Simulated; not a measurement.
Timings for CH4AlOS: PBE, CCSD(T) and more

CH4AlOS has 8 atoms, and is taken here with a charge of +1 and with spin multiplicity 1. A run at the CCSD(T)/def2-TZVPP level (202 basis functions) needed 80 s, on 2 threads of an Arm Neoverse V1. Every run below took under five minutes.

Neighbour distances include: Al–S 2.70 Å, S–O 1.73 Å, Al–C 2.07 Å, C–O 1.27 Å. Single points, computed with an electronic-structure code. Settings: def2-TZVPP (202 functions). Hardware for each run: 2 threads of an Arm Neoverse V1.

Method     Energy (hartree)  Correlation energy (hartree)  HOMO–LUMO gap (eV)  Wall time  Notes
PBE-D4     −755.62653        –                             –                   2.8 s
r²SCAN-D4  −755.94152        –                             –                   7.5 s
B3LYP-D4   −756.11161        –                             –                   5.5 s
PBE0-D4    −755.67748        –                             5.11                4.8 s
ωB97M-V    −755.97950        –                             –                   15 s
CCSD(T)    −754.93461        −0.69545                      –                   80 s       12 frozen orbitals

With matching settings and hardware, r²SCAN-D4 took about 2.7 times as long as PBE-D4, ωB97M-V about 5.4 times and CCSD(T) about 29 times.

The CCSD(T) run was launched with:
    dft run in.yaml --threads 2 --pin off --events-out ev --progress --plain --max-ram 4352MiB

Each time is the wall time of a single run on a shared host, where other jobs can slow it. The program was a development build of December 2026, and later builds may differ in speed. Unless noted, its times include a search for a lower state from other starts. The results hold for the settings shown, and need not be converged.
